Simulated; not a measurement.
# Ge2SiNH5 at 2 levels of theory: results, times and hardware

Ge2SiNH5 has 9 atoms, and is taken here as neutral and with spin multiplicity 1. A run at the r²SCAN-D4/def2-SVP level (121 basis functions) needed 1.6 s, on 2 threads of an Intel Xeon 6975P-C (Granite Rapids). Every run below took under ten seconds.

Neighbour distances include: Ge–Si 2.45 to 2.84 Å, Ge–N 1.95 Å, Si–N 1.71 Å, Ge–H 1.63 to 1.79 Å. Single points, run with an electronic-structure code. Each one ran with 2 threads of an Intel Xeon 6975P-C (Granite Rapids).
- r²SCAN-D4 (def2-SVP, 121 functions; no search from other starts): 1.6 s; energy −4500.47880 hartree, HOMO–LUMO gap 2.06 eV
- HF (STO-3G, 55 functions): 0.30 s; energy −4445.60442 hartree

No ratio is drawn from the two times, since the runs differ in settings.

The r²SCAN-D4/def2-SVP run was launched with `dft run input.yaml --threads 2 --pin off --max-ram 4350MiB --events-out events.jsonl --progress --plain --runs-dir runs`.

Times are wall-clock times, each measured once on a shared host, where other jobs can slow it. The times of the program are those of a development build of December 2026. Unless noted, its times include a search for a lower state from other starts. The results hold for the settings shown, and need not be converged.
